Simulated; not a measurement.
# How long does PBE0 take for C15H12N2S3?

C15H12N2S3 has 32 atoms, and is taken here with a charge of −1 and with spin multiplicity 2. A run at the PBE0-D4/def2-TZVP level (710 basis functions) took 17 s, on one NVIDIA H100 GPU and 2 threads of an AMD EPYC 7R13 (Zen 3). Every run below took under a minute.

Neighbour distances: C–S 1.74 to 1.76 Å, C–N 1.17 to 1.45 Å, C–C 1.39 to 1.44 Å, C–H 1.09 to 1.11 Å. Single points, run with an electronic-structure code. Settings: def2-TZVP (710 functions); unrestricted; no search from other starts; density fitting. Each run used one NVIDIA H100 GPU and 2 threads of an AMD EPYC 7R13 (Zen 3).

| Method | Energy (hartree) | Wall time | Notes |
| --- | --- | --- | --- |
| PBE-D4 | −1881.88098 | 11 s | started from an earlier run |
| PBE0-D4 | −1882.00300 | 17 s |  |

No cost ratio is given, since the runs differ in settings. The highest filled level lies above zero in at least one run, where the extra charge is then held only by the finite basis.

The PBE0-D4 run was launched with `dft run in.yaml --threads 2 --pin off --events-out ev --progress --plain --max-ram 32768MiB --backend cuda --devices 0, --max-vram 18GiB`.

Each time is the wall time of a single run on a host shared with other jobs, which makes it rough. Other jobs may have used the GPU too. The times of the program are those of a development build of December 2026. Results belong to these settings; their convergence is not shown here.
